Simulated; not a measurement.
# What PBE and HSE06 cost for Al16N15

The system is a supercell of composition Al16N15. A run at the HSE06 level (31 atoms, 1×1×1 shifted k mesh) needed 37 s, on one NVIDIA H100 GPU and 2 threads of an AMD EPYC 7R13 (Zen 3), building on an earlier run.

Cell: 31 atoms, edges of 6.260, 6.260 and 10.035 Å, angles of 90°, 90° and 120°, 10.98 Å³ per atom. Single points with forces, computed with an electronic-structure code. Settings: a 1×1×1 shifted k mesh; spin-polarised; total moment held. Each run used one NVIDIA H100 GPU and 2 threads of an AMD EPYC 7R13 (Zen 3).

| Method | Basis | Gap (eV) | Largest force (eV/Å) | Net moment (μB) | Wall time | Notes |
| --- | --- | --- | --- | --- | --- | --- |
| LDA | PAW (an earlier set), 420 eV | 0.59 | 0.271 | 1.00 | 22 s |  |
| PBE | PAW (an earlier set), 550 eV | 0.96 | 0.022 | 1.00 | 22 s |  |
| r²SCAN | PAW (an earlier set), 500 eV | 1.33 | 0.240 | 1.00 | 20 s |  |
| HSE06 | PAW (an earlier set), 420 eV | 1.82 | 0.276 | 1.00 | 37 s | started from an earlier run; also populations, field gradients and analysis of states |

No ratio to PBE is drawn for r²SCAN or HSE06, since the runs differ in settings. From LDA to HSE06 the gap goes from 0.59 to 1.82 eV. At one k point in this cell, the results of HSE06 may be off.

Each time is the wall time of a single run on a host shared with other jobs, which makes it rough. Other jobs may have used the GPU too. The program was a development build of December 2026, and later builds may differ in speed. With spin, its times can include a search for a lower state. Gaps lie between the cell's highest filled and lowest empty level on the k mesh. The 1×1×1 mesh is coarse, and a denser one would cost more. The results hold for the settings shown, and need not be converged.
